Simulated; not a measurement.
# Timings for BNH4ClF: r²SCAN and B3LYP

BNH4ClF has 8 atoms, and is taken here as neutral and with spin multiplicity 1. A geometry optimisation at the B3LYP/def2-SVP level (80 basis functions) took 13 s, on 1 thread of an AMD EPYC 9R45 (Zen 5).

Neighbour distances at the start: B–Cl 1.76 Å, B–F 1.32 Å, N–H 1.02 to 1.04 Å, B–H 1.20 Å. No bond of normal length joins BHClF and NH3, which come within 2.13 Å. Geometry optimisation, run with an electronic-structure code. Settings: def2-SVP (80 functions). B3LYP took 13 s on 1 thread of an AMD EPYC 9R45 (Zen 5). Result: energy −641.90871 hartree, dipole 6.24 D.

Neighbour distances at the start: B–Cl 1.76 Å, B–F 1.32 Å, N–H 1.02 to 1.04 Å, B–H 1.20 Å. No bond of normal length joins BHClF and NH3, which come within 2.13 Å. Geometry optimisation, run with an electronic-structure code. Settings: def2-SVP (80 functions). r²SCAN-D4 took 29 s on 2 threads of an Arm Neoverse V1. Result: energy −641.77389 hartree, dipole 6.35 D.

The B3LYP run was launched with `dft run input.yaml --threads 1 --pin off --max-ram 2048MiB --backend cpu --events-out ev --progress --plain --runs-dir out`.

Times are wall-clock times, each measured once on a shared host, where other jobs can slow it. The times of the program are those of a development build of December 2026. Unless noted, its times include a search for a lower state from other starts. Results belong to these settings; their convergence is not shown here.
